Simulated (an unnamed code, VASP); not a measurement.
How long does r²SCAN take for Ta2?

The system is a wire of composition Ta2. A relaxation of the atoms and part of the cell at the r²SCAN level (2 atoms, 1×1×24 k mesh) needed 4.5 min in the unnamed code, on 2 threads of an Intel Xeon at 2.7 GHz.

Starting cell: 2 atoms, edges of 11.300, 9.300 and 2.730 Å, angles of 90°. Relaxation of the atoms and part of the cell, run with the unnamed code. Further output: populations and fields on a grid. Settings: plane waves to 500 eV with PAW; a 1×1×24 k mesh; spin-polarised. r²SCAN took 4.5 min on 2 threads of an Intel Xeon at 2.7 GHz. Result: no gap.

Another structure of this composition: 2 atoms, edges of 10.200, 9.300 and 2.747 Å, angles of 90°. Single point with forces, stress and populations, computed with VASP 6.6.1. Settings: plane waves to 520 eV with PAW (Ta_pv); a 1×1×14 k mesh; spin-polarised; PBE. Result: no gap, largest force 0.029 eV/Å.

The r²SCAN run was launched with:
    dft run input.yaml --threads 2 --pin off --max-ram 5120MiB --backend cpu --events-out ev --progress --plain --runs-dir out

Times are wall-clock times, each measured once on a shared host, where other jobs can slow it. The times of the unnamed code are those of a development build of December 2026. With spin, its times can include a search for a lower state. The 1×1×14 and 1×1×24 meshes are coarse, and a denser one would cost more. Some runs may not have reached the lowest state. Results belong to these settings; their convergence is not shown here.
